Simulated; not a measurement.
# Timings for Li63CrO32: PBEsol and HSE06

The system is a supercell of composition Li63CrO32 with a charge of −1 per cell. A run at the HSE06 level (96 atoms, 1×1×1 shifted k mesh) finished in 5.0 min, on 7 threads of an Arm Neoverse V2. Every run below took under ten minutes.

Starting cell: 96 atoms, edges of 9.160 Å, angles of 90°, 8.01 Å³ per atom. Relaxation of the atoms, computed with an electronic-structure code. Further output: populations. Settings: plane waves to 420 eV with PAW; a 1×1×1 shifted k mesh; spin-polarised; symmetry off. PBEsol took 18 s on one NVIDIA GB200 GPU and 8 threads of an Arm Neoverse V2. Result: gap 0.96 eV, net moment 4.00 μB.

Cell: 96 atoms, edges of 9.160 Å, angles of 90°, 8.01 Å³ per atom. Its atoms' positions may differ from those above. Single point with forces, populations and analysis of states, computed with an electronic-structure code. Settings: plane waves to 420 eV with PAW; a 1×1×1 shifted k mesh; no spin polarisation; symmetry off. HSE06 took 5.0 min on 7 threads of an Arm Neoverse V2. Result: gap 2.53 eV, largest force 0.804 eV/Å.

The forces show that the atoms are well away from equilibrium.

The HSE06 run was launched with `dft run in.yaml --threads 7 --pin off --max-ram 13300MiB --runs-dir r --events-out ev --progress --plain`.

Times are wall-clock times, each measured once on a shared host, where other jobs can slow it. Other jobs may have used the GPU too. The program was a development build of December 2026, and later builds may differ in speed. With spin, its times can include a search for a lower state. Gaps lie between the cell's highest filled and lowest empty level on the k mesh. The results hold for the settings shown, and need not be converged.
